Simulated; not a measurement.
What r²SCAN and CCSD(T) cost for C5H4ClNO

C5H4ClNO (SMILES C=C(Cl)c1cnco1) has 12 atoms, and is taken here as neutral and with spin multiplicity 1. A run at the CCSD(T)/def2-SVP level (136 basis functions) took 26 s, on 4 threads of an Arm Neoverse V1.

Neighbour distances include: C–Cl 1.75 Å, C–O 1.35 to 1.37 Å, C–N 1.30 to 1.38 Å, C–C 1.34 to 1.45 Å. Single points, run with an electronic-structure code. Hardware for each run: 4 threads of an Arm Neoverse V1.

Method   Basis                       Energy (hartree)  Correlation energy (hartree)  Wall time  Notes
MP2      def2-TZVPP (315 functions)  −781.96867        −1.40105                      9.0 s      12 frozen orbitals
CCSD(T)  def2-SVP (136 functions)    −781.25400        −1.21240                      26 s       12 frozen orbitals

No ratio is drawn from the two times, since the runs differ in settings.

Another geometry was used too. Neighbour distances include: C–Cl 1.73 Å, C–O 1.33 to 1.36 Å, C–N 1.29 to 1.36 Å, C–C 1.33 to 1.45 Å. Single point, computed with an electronic-structure code. Settings: def2-SVP (136 functions); no search from other starts. r²SCAN-D4 took 1.6 s on 4 threads of an Arm Neoverse V1. Result: energy −782.48309 hartree.

The CCSD(T)/def2-SVP run was launched with:
    dft run input.yaml --threads 4 --pin off --max-ram 7830MiB --events-out events.jsonl --progress --plain --runs-dir runs

Each time is the wall time of a single run on a host shared with other jobs, which makes it rough. The times of the program are those of a development build of December 2026. Unless noted, its times include a search for a lower state from other starts. The results hold for the settings shown, and need not be converged.
